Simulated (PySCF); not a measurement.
# C3H7O3 at 4 levels of theory: results, times and hardware

C3H7O3 (SMILES COC(O)=[O+]C) has 13 atoms, and is taken here with a charge of +1 and with spin multiplicity 1. A run at the B3LYP-D3(BJ)/def2-TZVP level (228 basis functions) needed 17 s in PySCF, on 1 thread of an Arm Neoverse N1. Every run below took under a minute.

Neighbour distances: C–O 1.26 to 1.45 Å, O–H 0.97 Å, C–H 1.09 to 1.10 Å. Single points, run with PySCF 2.14.0 (with in-house routines). Settings: def2-TZVP (228 functions); density fitting. Each run used 1 thread of an Arm Neoverse N1.
- BP86-D3(BJ): 34 s; energy −344.08354 hartree, HOMO–LUMO gap 6.40 eV
- TPSS-D3(BJ): 51 s; energy −344.12964 hartree, HOMO–LUMO gap 6.67 eV
- B3LYP-D3(BJ): 17 s; energy −344.08804 hartree, HOMO–LUMO gap 8.52 eV
- PBE0-D3(BJ): 17 s; energy −343.69718 hartree, HOMO–LUMO gap 9.06 eV

At the same numerical settings on the same kind of machine, PBE0-D3(BJ) took about 0.50 times as long as BP86-D3(BJ). A ratio under one can come from fewer iterations or a quieter host. No ratio to BP86-D3(BJ) is drawn for TPSS-D3(BJ), since the runs differ in settings.

Times are wall-clock times, each measured once on a host shared with other jobs, which makes it rough. Results belong to these settings; their convergence is not shown here.
